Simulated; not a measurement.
# How long does CCSD(T) take for SiH3S2?

SiH3S2 has 6 atoms, and is taken here with a charge of −1 and with spin multiplicity 1. A run at the CCSD(T)/def2-TZVPPD level (201 basis functions) needed 2.9 min, on 2 threads of an AMD EPYC 7571. Every run below took under five minutes.

Neighbour distances: Si–S 2.12 Å, S–H 1.34 to 1.38 Å. No bond of normal length joins SiHS and H2S, which come within 2.24 Å. Single points, run with an electronic-structure code. Settings: def2-TZVPPD (201 functions). Hardware for each run: 2 threads of an AMD EPYC 7571.

| Method | Energy (hartree) | Correlation energy (hartree) | HOMO–LUMO gap (eV) | Wall time | Notes |
| --- | --- | --- | --- | --- | --- |
| PBE-D4 | −1087.21425 | – | – | 12 s |  |
| r²SCAN-D4 | −1087.61206 | – | – | 17 s |  |
| B3LYP-D4 | −1087.76754 | – | – | 18 s |  |
| PBE0-D4 | −1087.29847 | – | 1.81 | 18 s |  |
| ωB97M-V | −1087.62330 | – | – | 1.8 min |  |
| CCSD(T) | −1086.30294 | −0.57436 | – | 2.9 min | 15 frozen orbitals |

At the same numerical settings on the same kind of machine, r²SCAN-D4 took about 1.5 times as long as PBE-D4, ωB97M-V about 9.2 times and CCSD(T) about 15 times. The highest filled level lies above zero in at least one run, where the extra charge is then held only by the finite basis.

The CCSD(T) run was launched with `dft run in.yaml --threads 2 --pin off --events-out ev --progress --plain --max-ram 4352MiB`.

Times are wall-clock times, each measured once on a shared host, where other jobs can slow it. The program was a development build of December 2026, and later builds may differ in speed. Unless noted, its times include a search for a lower state from other starts. Results belong to these settings; their convergence is not shown here.
